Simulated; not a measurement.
# What PBE and CCSD(T) cost for Si2N2H6Cl2

Si2N2H6Cl2 (SMILES N[SiH2][Si](N)(Cl)Cl) has 12 atoms, and is taken here as neutral and with spin multiplicity 1. A run at the CCSD(T)/def2-TZVPP level (314 basis functions) needed 14 s, on one NVIDIA H100 GPU and 2 threads of an AMD EPYC 7R13 (Zen 3). Every run below took under a minute.

Neighbour distances include: Si–Cl 2.05 to 2.08 Å, Si–Si 2.33 Å, Si–N 1.70 to 1.73 Å, Si–H 1.49 Å. Single points, computed with an electronic-structure code. Each run used one NVIDIA H100 GPU and 2 threads of an AMD EPYC 7R13 (Zen 3).

| Method | Basis | Energy (hartree) | Correlation energy (hartree) | HOMO–LUMO gap (eV) | Dipole (D) | Wall time | Notes |
| --- | --- | --- | --- | --- | --- | --- | --- |
| PBE-D4 | def2-TZVPP (314 functions) | −1611.97241 | – | 4.89 | 2.82 | 9.5 s | also forces |
| r²SCAN-D4 | def2-TZVPP (314 functions) | −1612.60462 | – | 5.50 | 2.88 | 6.5 s | also forces |
| B3LYP-D4 | def2-TZVPP (314 functions) | −1612.86650 | – | 6.66 | 2.83 | 7.5 s | also forces |
| PBE0-D4 | def2-TZVPP (314 functions) | −1612.11184 | – | 7.05 | – | 6.5 s |  |
| ωB97X-V | def2-TZVPP (314 functions) | −1612.51231 | – | 11.41 | – | 10 s |  |
| B2PLYP | def2-TZVPP (314 functions) | −1612.18489 | – | – | – | 9.0 s | 22 frozen orbitals |
| MP2 | def2-QZVPP (574 functions) | −1610.71867 | −1.13496 | – | – | 7.0 s | 22 frozen orbitals |
| CCSD(T) | def2-TZVPP (314 functions) | −1610.69084 | −1.15636 | – | – | 14 s | 22 frozen orbitals |

No ratio to PBE-D4/def2-TZVPP is drawn for the higher levels, because of different settings or a GPU on a shared host.

The CCSD(T)/def2-TZVPP run was launched with `dft run in.yaml --threads 2 --pin off --events-out ev --progress --plain --max-ram 32768MiB --backend cuda --devices 0, --max-vram 18GiB`.

Times are wall-clock times, each measured once on a shared host, where other jobs can slow it. Other jobs may have used the GPU too. The times of the program are those of a development build of December 2026. Unless noted, its times include a search for a lower state from other starts. Results belong to these settings; their convergence is not shown here.
